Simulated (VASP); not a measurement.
# Timings for Mg3Hf: PBE and r²SCAN

The system is a crystal of composition Mg3Hf. A run at the r²SCAN+SOC level (4 atoms, 7×7×7 k mesh) finished in 23 min in VASP, with 1 MPI rank on an AMD EPYC (Zen 5).

Cell: 4 atoms, space group I4/mmm, edges of 5.480 Å, angles of 132.1°, 132.1° and 70.1°, 22.23 Å³ per atom. Single points with forces and stress, computed with VASP 6.6.1. Settings: plane waves to 520 eV with PAW (Hf_pv, Mg).
- PBE (8×8×8 mesh; no spin polarisation): 76 s with 1 MPI rank on an AMD EPYC 9R14 (Zen 4); no gap, pressure −0.2 GPa
- r²SCAN+SOC (7×7×7 mesh; noncollinear spin; also populations): 23 min with 1 MPI rank on an AMD EPYC (Zen 5); pressure −1.0 GPa

No cost ratio is given, since the runs differ in hardware and settings. The time of r²SCAN+SOC includes a first step with PBE, which took 3.1 min.

Each step of the r²SCAN+SOC run was launched with `mpirun -np 1 vasp_ncl > vasp.out`.

Times are wall-clock times, each measured once on a host shared with other jobs, which makes it rough. The results hold for the settings shown, and need not be converged.
